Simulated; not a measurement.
# C2H3FO2 at 2 levels of theory: results, times and hardware

C2H3FO2 has 8 atoms, and is taken here with a charge of +1 and with spin multiplicity 2. A run at the B3LYP/6-31G* level (81 basis functions) took 28 s, on 1 thread of an Arm Neoverse V2. Every run below took under a minute.

Neighbour distances: C–F 1.35 Å, C–O 1.20 to 1.41 Å, C–H 1.09 to 1.10 Å. Single points, run with an electronic-structure code. Settings: unrestricted. Each run used 1 thread of an Arm Neoverse V2.

| Method | Basis | Energy (hartree) | Wall time |
| --- | --- | --- | --- |
| HF | 3-21G (51 functions) | −324.45469 | 2.1 s |
| B3LYP | 6-31G* (81 functions) | −327.88102 | 28 s |

No ratio is drawn from the two times, since the runs differ in settings.

The B3LYP/6-31G* run was launched with `dft run job.yaml --threads 1 --pin off --max-ram 2610MiB --events-out events.jsonl --progress --plain --runs-dir runs`.

Times are wall-clock times, each measured once on a host shared with other jobs, which makes it rough. The times of the program are those of a development build of December 2026. Unless noted, its times include a search for a lower state from other starts. Results belong to these settings; their convergence is not shown here.
